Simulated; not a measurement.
# HSOF: results and run times by method

HSOF (SMILES F.O=S) has 4 atoms, and is taken here as neutral and with spin multiplicity 1. A run at the r²SCAN-D4/def2-SVP level (51 basis functions) needed 2.6 s, on 1 thread of an Intel Xeon at 2.5 GHz (Skylake/Cascade Lake).

Neighbour distances: S–O 1.48 Å, F–H 0.95 Å. No bond of normal length joins HF and SO, which come within 1.60 Å. Single points, computed with an electronic-structure code. Hardware for each run: 1 thread of an Intel Xeon at 2.5 GHz (Skylake/Cascade Lake).
- r²SCAN-D4 (def2-SVP, 51 functions; no search from other starts): 2.6 s; energy −573.37317 hartree
- HF (STO-3G, 20 functions): 0.90 s; energy −565.46263 hartree

No ratio is drawn from the two times, since the runs differ in settings.

The r²SCAN-D4/def2-SVP run was launched with `dft run input.yaml --threads 1 --pin off --max-ram 2610MiB --events-out events.jsonl --progress --plain --runs-dir runs`.

Each time is the wall time of a single run on a shared host, where other jobs can slow it. The times of the program are those of a development build of December 2026. Unless noted, its times include a search for a lower state from other starts. Results belong to these settings; their convergence is not shown here.
